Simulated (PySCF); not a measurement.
# C2H7BF2GeO: results and run times by method

C2H7BF2GeO (SMILES CO[CH2][GeH2][B](F)F) has 14 atoms, and is taken here as neutral and with spin multiplicity 1. An NMR calculation at the PBE0/pcSseg-1 level (178 basis functions) finished in 19 s in PySCF, on 1 thread of an AMD EPYC 7B13 (Zen 3). Every run below took under a minute.

Neighbour distances include: Ge–C 1.97 Å, B–Ge 2.07 Å, C–O 1.40 Å, B–F 1.32 Å. NMR calculations, run with PySCF 2.14.0 (with in-house routines). Settings: pcSseg-1 (178 functions); density fitting. Each one ran with 1 thread of an AMD EPYC 7B13 (Zen 3).

| Method | Mean C shielding (ppm) | Mean H shielding (ppm) | HOMO–LUMO gap (eV) | Wall time | Notes |
| --- | --- | --- | --- | --- | --- |
| KT3 | 119.4 | 27.91 | 4.83 | 28 s |  |
| PBE0 | 122.0 | 27.72 | 6.96 | 19 s | continuum solvent, dimethylsulfoxide |

No ratio is drawn from the two times, since the runs differ in settings.

Times are wall-clock times, each measured once on a host shared with other jobs, which makes it rough. Results belong to these settings; their convergence is not shown here.
